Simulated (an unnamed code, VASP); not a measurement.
# NaLaF4: results and run times by method

The system is a crystal of composition NaLaF4. A relaxation of cell and atoms at the r²SCAN+rVV10 level (6 atoms, 4×4×6 k mesh) took 1.7 h in VASP, with 1 MPI rank on an AMD EPYC (Zen 5).

Starting cell: 6 atoms, space group Cmmm, edges of 5.175, 5.175 and 3.841 Å, angles of 90°, 90° and 89.1°, 17.14 Å³ per atom. Relaxation of cell and atoms, computed with VASP 6.6.1. Settings: plane waves to 660 eV with PAW (F, La, Na_pv); a 4×4×6 k mesh; no spin polarisation. r²SCAN+rVV10 took 1.7 h with 1 MPI rank on an AMD EPYC (Zen 5). Result: relaxed volume 16.56 Å³/atom, gap 6.63 eV.

The time of r²SCAN+rVV10 includes a first relaxation with PBE, which took 16 min.

Starting cell: 6 atoms, space group Cmmm, edges of 5.085, 5.085 and 3.407 Å, angles of 90°, 90° and 91.4°, 14.68 Å³ per atom. Relaxation of cell and atoms, run with the unnamed code. Settings: plane waves to 420 eV with PAW; a 4×4×6 k mesh; no spin polarisation; PBEsol. Result: relaxed volume 17.14 Å³/atom, gap 6.04 eV.

Each step of the r²SCAN+rVV10 run was launched with `mpirun -np 1 vasp_std > vasp.out`.

Times are wall-clock times, each measured once on a shared host, where other jobs can slow it. The unnamed code was a development build of December 2026. Gaps are read on the k mesh, which can miss the band edges. The results hold for the settings shown, and need not be converged.
